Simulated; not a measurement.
# The cost of calculations on In3Al5As8

The system is a periodic cell of composition In3Al5As8. A run at the HSE06 level (128 atoms, 1×1×1 k mesh) needed 2.5 min, on one NVIDIA GB200 GPU and 8 threads of an Arm Neoverse V2. Every run below took under five minutes.

Cell: 128 atoms, space group P1, edges of 16.467 Å, angles of 60°, 24.67 Å³ per atom. Single point with forces, populations and analysis of states, run with an electronic-structure code. Settings: plane waves to 420 eV with PAW; a 1×1×1 k mesh; no spin polarisation. HSE06 took 2.5 min on one NVIDIA GB200 GPU and 8 threads of an Arm Neoverse V2. Result: gap 1.86 eV, largest force 0.120 eV/Å.

Starting cell: 128 atoms, space group P1, edges of 16.493 Å, angles of 60°, 24.78 Å³ per atom. Relaxation of the atoms and part of the cell, computed with an electronic-structure code. Further output: populations. Settings: plane waves to 420 eV with PAW; a 1×1×1 shifted k mesh; no spin polarisation. PBEsol took 11 s on one NVIDIA GB200 GPU and 8 threads of an Arm Neoverse V2. Result: relaxed volume 24.67 Å³/atom, gap 1.72 eV.

The HSE06 run was launched with `dft run in.yaml --threads 8 --pin off --max-ram 118750MiB --runs-dir r --events-out ev --progress --plain --backend cuda --devices 0, --max-vram 170GiB`.

Each time is the wall time of a single run on a shared host, where other jobs can slow it. Other jobs may have used the GPU too. The program was a development build of December 2026, and later builds may differ in speed. Gaps are read on the k mesh, which can miss the band edges. The results hold for the settings shown, and need not be converged.
